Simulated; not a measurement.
Timings for In32O48Cl: PBE, HSE06 and more

The system is a supercell of composition In32O48Cl. A run at the HSE06 level (81 atoms, 1×1×1 k mesh) took 7.2 min, on 8 threads of an Arm Neoverse V2, building on an earlier run. Every run below took under ten minutes.

Cell: 81 atoms, edges of 10.289 Å, angles of 90°, 13.45 Å³ per atom. Single points with forces, run with an electronic-structure code. Settings: a 1×1×1 k mesh; spin-polarised; total moment held. Each run used 8 threads of an Arm Neoverse V2.

Method  Basis                         Gap (eV)  Largest force (eV/Å)  Net moment (μB)  Wall time  Notes
PBE     PAW (an earlier set), 420 eV  0.62      0.014                 1.00             7.7 s      started from an earlier run
r²SCAN  PAW (an earlier set), 500 eV  0.87      0.225                 1.00             43 s
HSE06   PAW (an earlier set), 420 eV  1.81      0.645                 1.00             7.2 min    started from an earlier run; also populations, field gradients and analysis of states

No ratio to PBE is drawn for r²SCAN or HSE06, since the runs differ in settings. From PBE to HSE06 the gap goes from 0.62 to 1.81 eV.

The HSE06 run was launched with:
    dft run input.yaml --threads 8 --pin off --max-ram 19783MiB --backend cpu --events-out ev --progress --plain --runs-dir out

Each time is the wall time of a single run on a host shared with other jobs, which makes it rough. The program was a development build of December 2026, and later builds may differ in speed. With spin, its times can include a search for a lower state. Gaps lie between the cell's highest filled and lowest empty level on the k mesh. Results belong to these settings; their convergence is not shown here.
